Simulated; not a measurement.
# C4H12BNS at 2 levels of theory: results, times and hardware

C4H12BNS (SMILES CSCBN(C)C) has 19 atoms, and is taken here as neutral and with spin multiplicity 1. A run at the r²SCAN-D4/def2-SVP level (162 basis functions) took 2.5 s, on 4 threads of an Arm Neoverse V2. Every run below took under ten seconds.

Neighbour distances include: C–S 1.81 to 1.84 Å, C–N 1.45 Å, B–N 1.38 Å, B–C 1.59 Å. Single points, computed with an electronic-structure code. Each run used 4 threads of an Arm Neoverse V2.
- r²SCAN-D4 (def2-SVP, 162 functions; no search from other starts): 2.5 s; energy −636.99178 hartree
- HF (STO-3G, 51 functions): 0.26 s; energy −627.96344 hartree

No cost ratio is given, since the runs differ in settings.

The r²SCAN-D4/def2-SVP run was launched with `dft run input.yaml --threads 4 --pin off --max-ram 7830MiB --events-out events.jsonl --progress --plain --runs-dir runs`.

Each time is the wall time of a single run on a host shared with other jobs, which makes it rough. The program was a development build of December 2026, and later builds may differ in speed. Unless noted, its times include a search for a lower state from other starts. Results belong to these settings; their convergence is not shown here.
